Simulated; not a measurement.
Timings for W2Si8: PBE and PBE0

W2Si8 has 10 atoms, and is taken here with a charge of +1 and with spin multiplicity 2. A run at the PBE0-D4/def2-TZVP level (376 basis functions) needed 99 s, on 4 threads of an Arm Neoverse V2, building on an earlier run. Every run below took under five minutes.

Neighbour distances: W–W 3.04 Å, W–Si 2.39 to 2.81 Å, Si–Si 2.38 to 2.64 Å. Single points, computed with an electronic-structure code. Settings: def2-TZVP (376 functions); unrestricted; no search from other starts; core potential; started from an earlier run. Each run used 4 threads of an Arm Neoverse V2.

Method   Energy (hartree)  Wall time
PBE-D4   −2448.96678       27 s
PBE0-D4  −2448.99970       99 s

No ratio is drawn from the two times, because of a start from an earlier run.

The PBE0-D4 run was launched with:
    dft run in.yaml --threads 4 --pin off --events-out ev --progress --plain --max-ram 6963MiB

Each time is the wall time of a single run on a shared host, where other jobs can slow it. The program was a development build of December 2026, and later builds may differ in speed. Results belong to these settings; their convergence is not shown here.
